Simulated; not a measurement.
# C4H3Cl3 at 4 levels of theory: results, times and hardware

C4H3Cl3 (SMILES ClC1=C(Cl)C(Cl)C1) has 10 atoms, and is taken here as neutral and with spin multiplicity 1. A run at the CCSD(T)/def2-SVP level (125 basis functions) finished in 25 s, on 2 threads of an Arm Neoverse V1.

Neighbour distances: C–Cl 1.71 to 1.80 Å, C–C 1.35 to 1.57 Å, C–H 1.10 Å. Single points, run with an electronic-structure code. Hardware for each run: 2 threads of an Arm Neoverse V1.
- PBE0 (def2-SVPD, 185 functions; also forces): 8.7 s; energy −1533.63378 hartree, HOMO–LUMO gap 6.56 eV, dipole 1.98 D
- MP2 (def2-TZVPP, 292 functions; 19 frozen orbitals): 17 s; energy −1532.95769 hartree, correlation energy −1.20877 hartree
- CCSD(T) (def2-SVP, 125 functions; 19 frozen orbitals): 25 s; energy −1532.12323 hartree, correlation energy −1.02431 hartree

No ratio to PBE0/def2-SVPD is drawn for MP2/def2-TZVPP or CCSD(T)/def2-SVP, since the runs differ in settings.

Another geometry was used too. Neighbour distances: C–Cl 1.69 to 1.77 Å, C–C 1.34 to 1.55 Å, C–H 1.09 Å. Single point, run with an electronic-structure code. Settings: def2-SVP (125 functions); no search from other starts. r²SCAN-D4 took 3.9 s on 2 threads of an Arm Neoverse V1. Result: energy −1534.05796 hartree.

The CCSD(T)/def2-SVP run was launched with `dft run input.yaml --threads 2 --pin off --max-ram 4350MiB --events-out events.jsonl --progress --plain --runs-dir runs`.

Each time is the wall time of a single run on a shared host, where other jobs can slow it. The times of the program are those of a development build of December 2026. Unless noted, its times include a search for a lower state from other starts. Results belong to these settings; their convergence is not shown here.
